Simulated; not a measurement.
# C2H5GeNOSi: results and run times by method

C2H5GeNOSi (SMILES N#[C][GeH]([SiH3])[CH]=O) has 11 atoms, and is taken here as neutral and with spin multiplicity 1. A run at the CCSD(T)/def2-SVP level (131 basis functions) took 10 s, on 2 threads of an Intel Xeon 6975P-C (Granite Rapids). Every run below took under a minute.

Neighbour distances include: Ge–Si 2.38 Å, Ge–C 1.93 to 2.01 Å, C–O 1.20 Å, C–N 1.16 Å. Single points, run with an electronic-structure code. Each run used 2 threads of an Intel Xeon 6975P-C (Granite Rapids).

| Method | Basis | Energy (hartree) | Correlation energy (hartree) | Wall time | Notes |
| --- | --- | --- | --- | --- | --- |
| MP2 | def2-TZVPP (284 functions) | −2573.42208 | −1.09622 | 8.4 s | 18 frozen orbitals |
| CCSD(T) | def2-SVP (131 functions) | −2572.69335 | −0.98311 | 10 s | 18 frozen orbitals |

No ratio is drawn from the two times, since the runs differ in settings.

Another geometry was used too. Neighbour distances include: Ge–Si 2.37 Å, Ge–C 1.92 to 2.01 Å, C–O 1.20 Å, C–N 1.15 Å. Single point, computed with an electronic-structure code. Settings: def2-SVP (131 functions); no search from other starts. r²SCAN-D4 took 1.5 s on 2 threads of an Intel Xeon 6975P-C (Granite Rapids). Result: energy −2574.98628 hartree, HOMO–LUMO gap 3.47 eV.

The CCSD(T)/def2-SVP run was launched with `dft run input.yaml --threads 2 --pin off --max-ram 5220MiB --events-out events.jsonl --progress --plain --runs-dir runs`.

Times are wall-clock times, each measured once on a host shared with other jobs, which makes it rough. The times of the program are those of a development build of December 2026. Unless noted, its times include a search for a lower state from other starts. Results belong to these settings; their convergence is not shown here.
